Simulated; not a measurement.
# How long does CCSD(T) take for H2S2O?

H2S2O has 5 atoms, and is taken here as neutral and with spin multiplicity 1. A run at the CCSD(T)/def2-TZVPP level (143 basis functions) finished in 62 s, on 2 threads of an Intel Xeon at 2.5 GHz. Every run below took under five minutes.

Neighbour distances: S–S 2.02 Å, S–O 1.65 Å, S–H 1.35 Å, O–H 0.96 Å. Single points, run with an electronic-structure code. Settings: def2-TZVPP (143 functions). Each one ran with 2 threads of an Intel Xeon at 2.5 GHz.
- PBE-D4: 8.0 s; energy −872.44909 hartree
- r²SCAN-D4: 15 s; energy −872.76844 hartree
- B3LYP-D4: 12 s; energy −872.89931 hartree
- PBE0-D4: 10 s; energy −872.50468 hartree, HOMO–LUMO gap 6.64 eV
- ωB97M-V: 25 s; energy −872.79165 hartree
- CCSD(T) (11 frozen orbitals): 62 s; energy −871.78083 hartree, correlation energy −0.65544 hartree

No ratio to PBE-D4 is drawn for the higher levels, because of possibly different loads on the hosts. A busy host probably lengthened these runs.

The CCSD(T) run was launched with `dft run in.yaml --threads 2 --pin off --events-out ev --progress --plain --max-ram 4352MiB`.

Times are wall-clock times, each measured once on a host shared with other jobs, which makes it rough. The program was a development build of December 2026, and later builds may differ in speed. Unless noted, its times include a search for a lower state from other starts. The results hold for the settings shown, and need not be converged.
